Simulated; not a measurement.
CH4NOS at 2 levels of theory: results, times and hardware

CH4NOS (SMILES CNS[O-]) has 8 atoms, and is taken here with a charge of −1 and with spin multiplicity 1. A run at the r²SCAN-D4/def2-SVPD level (122 basis functions) finished in 2.0 s, on 2 threads of an Arm Neoverse V1. Every run below took under ten seconds.

Neighbour distances include: S–O 1.55 Å, N–S 1.80 Å, C–N 1.44 Å, N–H 1.02 Å. Single points, computed with an electronic-structure code. Each run used 2 threads of an Arm Neoverse V1.

Method     Basis                      Energy (hartree)  Wall time  Notes
r²SCAN-D4  def2-SVPD (122 functions)  −568.30796        2.0 s      no search from other starts
HF         STO-3G (28 functions)      −560.19329        0.10 s

No cost ratio is given, since the runs differ in settings.

The r²SCAN-D4/def2-SVPD run was launched with:
    dft run input.yaml --threads 2 --pin off --max-ram 4350MiB --events-out events.jsonl --progress --plain --runs-dir runs

Each time is the wall time of a single run on a shared host, where other jobs can slow it. The times of the program are those of a development build of December 2026. Unless noted, its times include a search for a lower state from other starts. The results hold for the settings shown, and need not be converged.
